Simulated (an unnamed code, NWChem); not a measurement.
# How long does CCSD(T) take for AlN2H4Br?

AlN2H4Br (SMILES [NH2][Al]([NH2])[Br]) has 8 atoms, and is taken here as neutral and with spin multiplicity 1. A run at the CCSD(T)/def2-TZVPP level (208 basis functions) finished in 25 s in the unnamed code, on 4 threads of an AMD EPYC 9R45 (Zen 5).

Neighbour distances: Al–Br 2.26 Å, Al–N 1.76 Å, N–H 1.01 Å. Single points, computed with the unnamed code. Hardware for each run: 4 threads of an AMD EPYC 9R45 (Zen 5).

| Method | Basis | Energy (hartree) | Correlation energy (hartree) | HOMO–LUMO gap (eV) | Dipole (D) | Wall time | Notes |
| --- | --- | --- | --- | --- | --- | --- | --- |
| LDA | def2-TZVPP (208 functions) | −2923.18495 | – | 4.86 | – | 0.50 s |  |
| revPBE-D4 | def2-TZVPP (208 functions) | −2928.41027 | – | 4.92 | – | 0.65 s |  |
| B97M-V | def2-TZVPP (208 functions) | −2928.17086 | – | 5.43 | – | 2.6 s |  |
| r²SCAN-D4 | def2-TZVPP (208 functions) | −2928.61187 | – | 5.70 | 2.59 | 1.4 s | also forces |
| HSE06-D4 | def2-TZVPP (208 functions) | −2928.16701 | – | 6.35 | – | 1.2 s |  |
| PBE0-D4 | def2-TZVPP (208 functions) | −2928.17460 | – | 7.12 | – | 1.1 s |  |
| ωB97X-V | def2-TZVPP (208 functions) | −2928.39952 | – | 11.51 | – | 2.3 s |  |
| PBE-QIDH | def2-TZVPP (208 functions) | −2927.76253 | – | – | – | 1.8 s | 16 frozen orbitals |
| MP2 | def2-QZVPP (393 functions) | −2926.98203 | −1.13387 | – | – | 6.0 s | 16 frozen orbitals |
| RPA@PBE | def2-TZVPP (208 functions) | −2926.95270 | −1.21228 | – | – | 2.1 s | 16 frozen orbitals |
| CCSD(T) | def2-TZVPP (208 functions) | −2926.61538 | −0.82973 | – | – | 25 s | 16 frozen orbitals |

At the same numerical settings on the same kind of machine, PBE-QIDH/def2-TZVPP took about 0.67 times as long as B97M-V/def2-TZVPP, RPA@PBE/def2-TZVPP about 0.81 times and CCSD(T)/def2-TZVPP about 9.6 times. A ratio under one can come from fewer iterations or a quieter host. No ratio to B97M-V/def2-TZVPP is drawn for MP2/def2-QZVPP, since the runs differ in settings.

Neighbour distances: Al–Br 2.26 Å, Al–N 1.76 Å, N–H 1.01 Å. Single points with forces, computed with NWChem 7.3.0. Each run used 1 thread of an Intel Xeon Platinum 8488C (Sapphire Rapids).

| Method | Basis | Energy (hartree) | HOMO–LUMO gap (eV) | Dipole (D) |
| --- | --- | --- | --- | --- |
| TPSS | STO-3G (41 functions) | −2896.04194 | 6.47 | 3.11 |
| HF | def2-SVP (98 functions) | −2925.24368 | – | – |
| PBE0 | def2-SVP (98 functions) | −2927.63021 | 7.18 | 2.76 |

No ratio to TPSS/STO-3G is drawn for PBE0/def2-SVP, since the runs differ in settings.

The CCSD(T)/def2-TZVPP run was launched with `dft run in.yaml --threads 4 --pin off --events-out ev --progress --plain --max-ram 10444MiB`.

Each time is the wall time of a single run on a host shared with other jobs, which makes it rough. The unnamed code was a development build of December 2026, and later builds may differ in speed. Unless noted, its times include a search for a lower state from other starts. The results hold for the settings shown, and need not be converged.
